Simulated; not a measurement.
How long does CCSD(T) take for CH7ClGe?

CH7ClGe has 10 atoms, and is taken here as neutral and with spin multiplicity 1. A run at the CCSD(T)/def2-TZVPP level (219 basis functions) took 1.7 min, on 4 threads of an Intel Xeon at 2.5 GHz.

Neighbour distances: Ge–Cl 2.66 Å, Ge–C 1.93 Å, Ge–H 1.53 to 1.85 Å, C–H 1.09 Å. No bond of normal length joins CH6ClGe and H, which come within 0.87 Å. The geometry comes from a search for a transition state. Single points, run with an electronic-structure code. Each one ran with 4 threads of an Intel Xeon at 2.5 GHz.

Method     Basis                       Energy (hartree)  Correlation energy (hartree)  HOMO–LUMO gap (eV)  Wall time  Notes
LDA        def2-TZVPP (219 functions)  −2574.41369       –                             –                   1.9 s
PBE-D4     def2-TZVPP (219 functions)  −2578.92460       –                             –                   2.8 s
B97M-V     def2-TZVPP (219 functions)  −2578.98329       –                             –                   10 s
r²SCAN-D4  def2-TZVPP (219 functions)  −2579.42352       –                             –                   5.0 s
HF         STO-3G (39 functions)       −2547.68689       –                             –                   0.35 s
B3LYP-D4   def2-TZVPP (219 functions)  −2579.57020       –                             –                   4.2 s
PBE0-D4    def2-TZVPP (219 functions)  −2579.02496       –                             6.00                4.6 s
ωB97M-V    def2-TZVPP (219 functions)  −2579.29925       –                             –                   11 s
B2PLYP     def2-TZVPP (219 functions)  −2578.93881       –                             –                   8.0 s      15 frozen orbitals
MP2        def2-QZVPP (426 functions)  −2577.78956       −0.97351                      –                   34 s       15 frozen orbitals
RPA@PBE    def2-TZVPP (219 functions)  −2577.84163       −1.14097                      –                   6.5 s      15 frozen orbitals
CCSD(T)    def2-TZVPP (219 functions)  −2577.50545       −0.74735                      –                   1.7 min    15 frozen orbitals

At the same numerical settings on the same kind of machine, B2PLYP/def2-TZVPP took about 2.8 times as long as PBE-D4/def2-TZVPP, RPA@PBE/def2-TZVPP about 2.3 times and CCSD(T)/def2-TZVPP about 36 times. No ratio to PBE-D4/def2-TZVPP is drawn for MP2/def2-QZVPP, since the runs differ in settings.

The CCSD(T)/def2-TZVPP run was launched with:
    dft run in.yaml --threads 4 --pin off --events-out ev --progress --plain --max-ram 9574MiB

Times are wall-clock times, each measured once on a host shared with other jobs, which makes it rough. The times of the program are those of a development build of December 2026. Unless noted, its times include a search for a lower state from other starts. The results hold for the settings shown, and need not be converged.
